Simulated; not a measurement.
# How long does HSE06 take for C3HN3O3Sn?

C3HN3O3Sn has 11 atoms, and is taken here with a charge of −1 and with spin multiplicity 2. A run at the HSE06-D4/def2-TZVPD level (407 basis functions) needed 7.0 s, on one NVIDIA H100 GPU and 2 threads of an AMD EPYC 7R13 (Zen 3), building on an earlier run.

Neighbour distances: Sn–N 2.02 Å, C–O 1.17 Å, C–N 1.21 Å, Sn–H 1.68 Å. Single points, run with an electronic-structure code. Settings: def2-TZVPD (407 functions); unrestricted; no search from other starts; core potential. Hardware for each run: one NVIDIA H100 GPU and 2 threads of an AMD EPYC 7R13 (Zen 3).
- PBE-D4 (started from an earlier run): 4.8 s; energy −718.93655 hartree
- HSE06-D4 (started from an earlier run): 7.0 s; energy −718.88563 hartree
- PBE0-D4: 6.0 s; energy −718.90997 hartree

No ratio to PBE-D4 is drawn for HSE06-D4 or PBE0-D4, because of different settings or a start from an earlier run. The highest filled level lies above zero in at least one run, where the extra charge is then held only by the finite basis.

The HSE06-D4 run was launched with `dft run in.yaml --threads 2 --pin off --events-out ev --progress --plain --max-ram 22528MiB --backend cuda --devices 0, --max-vram 18GiB`.

Each time is the wall time of a single run on a shared host, where other jobs can slow it. Other jobs may have used the GPU too. The times of the program are those of a development build of December 2026. Results belong to these settings; their convergence is not shown here.
